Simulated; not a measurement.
# How long does B2PLYP take for C19H15Br?

C19H15Br has 35 atoms, and is taken here with a charge of −1 and with spin multiplicity 2. A run at the B2PLYP/def2-TZVP level (727 basis functions) needed 28 s, on one NVIDIA H100 GPU and 2 threads of an AMD EPYC 7R13 (Zen 3), building on an earlier run.

Neighbour distances: C–Br 2.06 Å, C–C 1.39 to 1.52 Å, C–H 1.09 Å. Single points, run with an electronic-structure code. Settings: def2-TZVP (727 functions); unrestricted; no search from other starts; density fitting. Hardware for each run: one NVIDIA H100 GPU and 2 threads of an AMD EPYC 7R13 (Zen 3).

| Method | Energy (hartree) | Wall time | Notes |
| --- | --- | --- | --- |
| PBE-D4 | −3306.19740 | 28 s | started from an earlier run |
| PBE0-D4 | −3306.34220 | 31 s |  |
| B2PLYP | −3306.42730 | 28 s | 28 frozen orbitals; started from an earlier run |

No ratio to PBE-D4 is drawn for PBE0-D4 or B2PLYP, because of different settings or a start from an earlier run. The highest filled level lies above zero in at least one run, where the extra charge is then held only by the finite basis. A busy host probably lengthened the runs of PBE-D4, PBE0-D4 and B2PLYP.

The starting geometry is the same as above. Geometry optimisation, run with an electronic-structure code. Settings: def2-SVP (373 functions); unrestricted; no search from other starts. r²SCAN-D4 took 95 s on one NVIDIA H100 GPU and 2 threads of an AMD EPYC 7R13 (Zen 3). Result: energy −3306.01432 hartree.

The B2PLYP/def2-TZVP run was launched with `dft run in.yaml --threads 2 --pin off --events-out ev --progress --plain --max-ram 32768MiB --backend cuda --devices 0, --max-vram 18GiB`.

Each time is the wall time of a single run on a shared host, where other jobs can slow it. Other jobs may have used the GPU too. The times of the program are those of a development build of December 2026. Results belong to these settings; their convergence is not shown here.
